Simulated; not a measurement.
The cost of calculations on HfHCl3

The system is a periodic cell of composition HfHCl3. A run at the r²SCAN level (10 atoms, 4×4×4 k mesh) finished in 42 s, on 1 thread of an Intel Xeon 6975P-C (Granite Rapids).

Cell: 10 atoms, space group P-1, edges of 5.923, 7.621 and 8.003 Å, angles of 86.3°, 82.6° and 63°, 31.91 Å³ per atom. Single points with forces and stress, computed with an electronic-structure code. Settings: a 4×4×4 k mesh; no spin polarisation. Each one ran with 1 thread of an Intel Xeon 6975P-C (Granite Rapids).

Method  Basis        Gap (eV)  Pressure (GPa)  Largest force (eV/Å)  Wall time  Notes
PBE     PAW, 420 eV  3.34      0.0             0.008                 3.2 min    also bands on a path, DOS, Bader charges, populations and fields on a grid
r²SCAN  PAW, 500 eV  3.78      −0.8            0.173                 42 s

No cost ratio is given, since the runs differ in settings.

The r²SCAN run was launched with:
    dft run input.yaml --threads 1 --pin off --max-ram 2560MiB --backend cpu --events-out ev --progress --plain --runs-dir out

Times are wall-clock times, each measured once on a shared host, where other jobs can slow it. The times of the program are those of a development build of December 2026. Gaps are read on the k mesh, which can miss the band edges. Results belong to these settings; their convergence is not shown here.
